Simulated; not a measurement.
# AsBr at 12 levels of theory: results, times and hardware

AsBr has 2 atoms, and is taken here as neutral and with spin multiplicity 3, which need not be its ground state. A run at the CCSDT(Q)/cc-pVDZ level (54 basis functions) took 8.5 s, on 1 thread of an Arm Neoverse V2. Every run below took under a minute.

Neighbour distances: As–Br 2.28 Å. Single points, run with an electronic-structure code. Settings: cc-pVDZ (54 functions). Hardware for each run: 1 thread of an Arm Neoverse V2.

| Method | Energy (hartree) | Correlation energy (hartree) | Wall time | Notes |
| --- | --- | --- | --- | --- |
| LDA | −4803.11102 | – | 1.1 s | unrestricted |
| PBE | −4809.24658 | – | 1.8 s | unrestricted |
| r²SCAN | −4809.94310 | – | 3.8 s | unrestricted |
| HF | −4806.58007 | – | 1.1 s | unrestricted |
| B3LYP | −4810.03601 | – | 2.1 s | unrestricted |
| PBE0 | −4809.39976 | – | 2.1 s | unrestricted |
| ωB97M-V | −4809.70092 | – | 8.5 s | unrestricted |
| B2PLYP | −4809.11538 | – | 2.5 s | 28 frozen orbitals; unrestricted |
| RPA@PBE | −4806.86638 | −0.31522 | 2.0 s | 28 frozen orbitals; unrestricted |
| CCSD(T) | −4806.78894 | −0.20887 | 1.8 s | 28 frozen orbitals; unrestricted |
| CCSDT | −4850.85098 | −0.21406 | 27 s | 28 frozen orbitals; restricted open-shell; scalar-relativistic; also forces |
| CCSDT(Q) | −4806.79012 | −0.21004 | 8.5 s | 28 frozen orbitals; unrestricted |

No ratio to PBE is drawn for the higher levels, because of different settings or searches for a lower state. CCSDT(Q) lies 1.18 millihartree below CCSD(T).

The CCSDT(Q) run was launched with `dft run in.yaml --threads 1 --pin off --events-out ev --progress --plain --max-ram 2393MiB`.

Each time is the wall time of a single run on a shared host, where other jobs can slow it. The program was a development build of December 2026, and later builds may differ in speed. Unless noted, its times include a search for a lower state from other starts. Results belong to these settings; their convergence is not shown here.
